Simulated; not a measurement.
# The cost of calculations on LuNi2B2C

The system is a crystal of composition LuNi2B2C. A relaxation of cell and atoms at the r²SCAN level (6 atoms, 14×14×14 k mesh) needed 5.6 min, on 2 threads of an Arm Neoverse V1. Every run below took under ten minutes.

Starting cell: 6 atoms, space group I4/mmm, edges of 5.827 Å, angles of 145.4°, 145.4° and 49.8°, 10.60 Å³ per atom. Relaxations of cell and atoms, run with an electronic-structure code. Settings: a 14×14×14 k mesh; no spin polarisation. Each one ran with 2 threads of an Arm Neoverse V1.
- PBE-D3(BJ) (plane waves to 420 eV with PAW; also fields on a grid): 3.1 min; relaxed volume 10.32 Å³/atom, no gap
- PBEsol (plane waves to 420 eV with PAW; also fields on a grid): 3.3 min; relaxed volume 10.25 Å³/atom, no gap
- r²SCAN (plane waves to 500 eV with PAW): 5.6 min; relaxed volume 10.40 Å³/atom, no gap

No ratio to PBE-D3(BJ) is drawn for r²SCAN, since the runs differ in settings.

The r²SCAN run was launched with `dft run input.yaml --threads 2 --pin off --max-ram 5120MiB --backend cpu --events-out ev --progress --plain --runs-dir out`.

Each time is the wall time of a single run on a host shared with other jobs, which makes it rough. The program was a development build of December 2026, and later builds may differ in speed. The results hold for the settings shown, and need not be converged.
